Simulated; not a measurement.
# Timings for CH3Cu: PBE, CCSDT(Q) and more

CH3Cu has 5 atoms, and is taken here as neutral and with spin multiplicity 5, which need not be its ground state. A run at the CCSDT(Q)/def2-SVP level (60 basis functions) needed 84 s, on one NVIDIA H100 GPU and 2 threads of an AMD EPYC 7R13 (Zen 3). Every run below took under five minutes.

Neighbour distances: Cu–C 1.99 Å, C–H 1.09 Å. Single points, run with an electronic-structure code. Settings: def2-SVP (60 functions); unrestricted.

| Method | Energy (hartree) | Correlation energy (hartree) | Dipole (D) | Wall time | Hardware | Notes |
| --- | --- | --- | --- | --- | --- | --- |
| PBE | −1679.45047 | – | – | 38 s | 1 thread, AMD EPYC 7R13 (Zen 3) |  |
| B97M-V | −1679.42565 | – | – | 2.9 min | 1 thread, AMD EPYC 7R13 (Zen 3) |  |
| r²SCAN | −1679.74667 | – | 2.98 | 1.9 min | 1 thread, AMD EPYC 7R13 (Zen 3) | also forces |
| HF | −1678.02855 | – | – | 13 s | 1 thread, AMD EPYC 7R13 (Zen 3) |  |
| B3LYP | −1679.82225 | – | – | 31 s | 1 thread, AMD EPYC 7R13 (Zen 3) |  |
| PBE0 | −1679.48921 | – | 3.13 | 23 s | 1 thread, AMD EPYC 7R13 (Zen 3) | also forces |
| ωB97M-V | −1679.64556 | – | 3.24 | 85 s | 1 thread, AMD EPYC 7R13 (Zen 3) | also forces |
| B2PLYP | −1679.38507 | – | – | 69 s | 1 thread, AMD EPYC 7R13 (Zen 3) | 10 frozen orbitals |
| RPA@PBE | −1678.55003 | −0.57795 | – | 48 s | 1 thread, AMD EPYC 7R13 (Zen 3) | 10 frozen orbitals |
| CCSDT(Q) | −1678.38253 | −0.35397 | – | 84 s | 1 × NVIDIA H100 + 2 threads, AMD EPYC 7R13 (Zen 3) | 10 frozen orbitals |

No ratio to PBE is drawn for the higher levels, because of different hardware or settings or searches for a lower state.

The CCSDT(Q) run was launched with `dft run in.yaml --threads 2 --pin off --events-out ev --progress --plain --max-ram 24576MiB --backend cuda --devices 0, --max-vram 18GiB`.

Times are wall-clock times, each measured once on a host shared with other jobs, which makes it rough. Other jobs may have used the GPU too. The program was a development build of December 2026, and later builds may differ in speed. Unless noted, its times include a search for a lower state from other starts. Results belong to these settings; their convergence is not shown here.
